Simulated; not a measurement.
# Timings for C2H5BLi: HF and r²SCAN

C2H5BLi has 9 atoms, and is taken here with a charge of −1 and with spin multiplicity 1. A run at the r²SCAN-D4/def2-SVPD level (112 basis functions) finished in 0.92 s, on 2 threads of an Intel Xeon 6975P-C (Granite Rapids).

Neighbour distances include: C–C 1.32 Å, B–C 1.58 Å, Li–C 2.26 to 2.27 Å, Li–B 2.28 Å. Single points, run with an electronic-structure code. Hardware for each run: 2 threads of an Intel Xeon 6975P-C (Granite Rapids).

| Method | Basis | Energy (hartree) | Wall time | Notes |
| --- | --- | --- | --- | --- |
| r²SCAN-D4 | def2-SVPD (112 functions) | −111.38616 | 0.92 s | no search from other starts |
| HF | STO-3G (25 functions) | −109.26050 | 0.08 s |  |

No cost ratio is given, since the runs differ in settings.

The r²SCAN-D4/def2-SVPD run was launched with `dft run input.yaml --threads 2 --pin off --max-ram 4350MiB --events-out events.jsonl --progress --plain --runs-dir runs`.

Times are wall-clock times, each measured once on a host shared with other jobs, which makes it rough. The times of the program are those of a development build of December 2026. Unless noted, its times include a search for a lower state from other starts. Results belong to these settings; their convergence is not shown here.
